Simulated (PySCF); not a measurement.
# How long does TPSSh take for C3N3Ra?

C3N3Ra has 7 atoms, and is taken here with a charge of −1 and with spin multiplicity 1. A run at the TPSSh level (124 basis functions) needed 4.5 s in PySCF, on 2 threads of an AMD EPYC 9R45 (Zen 5), building on an earlier run. Every run below took under ten seconds.

Neighbour distances: Ra–C 2.87 Å, C–N 1.18 Å. Single points with forces, computed with PySCF 2.14.0. Settings: Ra CRENBL with ECP78, C def2-SVP, N def2-SVP (124 functions); density fitting; started from an earlier run. Each run used 2 threads of an AMD EPYC 9R45 (Zen 5).

| Method | Energy (hartree) | HOMO–LUMO gap (eV) | Wall time |
| --- | --- | --- | --- |
| BLYP | −302.44177 | 3.88 | 3.4 s |
| revPBE | −302.50369 | 3.93 | 3.4 s |
| TPSSh | −302.55143 | 5.07 | 4.5 s |
| ωB97X | −302.45979 | 10.15 | 4.0 s |

No ratio to BLYP is drawn for TPSSh or ωB97X, because of a start from an earlier run.

The TPSSh run was launched with `OMP_NUM_THREADS=2 python run.py`.

Each time is the wall time of a single run on a host shared with other jobs, which makes it rough. The results hold for the settings shown, and need not be converged.
